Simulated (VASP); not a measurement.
# The cost of calculations on NiBH

The system is a crystal of composition NiBH. A run at the r²SCAN level (6 atoms, 10×10×6 k mesh) took 2.6 min in VASP, with 1 MPI rank on an Intel Xeon. Every run below took under five minutes.

Cell: 6 atoms, space group P4/nmm, edges of 2.867, 2.867 and 5.221 Å, angles of 90°, 7.15 Å³ per atom. Single points with forces, stress and fields on a grid, run with VASP 6.6.1. Settings: a 10×10×6 k mesh; no spin polarisation. Hardware for each run: 1 MPI rank on an Intel Xeon.
- PBE (plane waves to 600 eV with PAW (B, H, Ni)): 58 s; no gap, pressure 0.0 GPa, largest force 0.024 eV/Å
- r²SCAN (plane waves to 660 eV with PAW (B, H, Ni)): 2.6 min; no gap, pressure −4.4 GPa, largest force 0.147 eV/Å

No cost ratio is given, since the runs differ in settings. The time of r²SCAN includes a first step with PBE, which took 48 s.

Each step of the r²SCAN run was launched with `mpirun -np 1 vasp_std > vasp.out`.

Each time is the wall time of a single run on a shared host, where other jobs can slow it. Results belong to these settings; their convergence is not shown here.
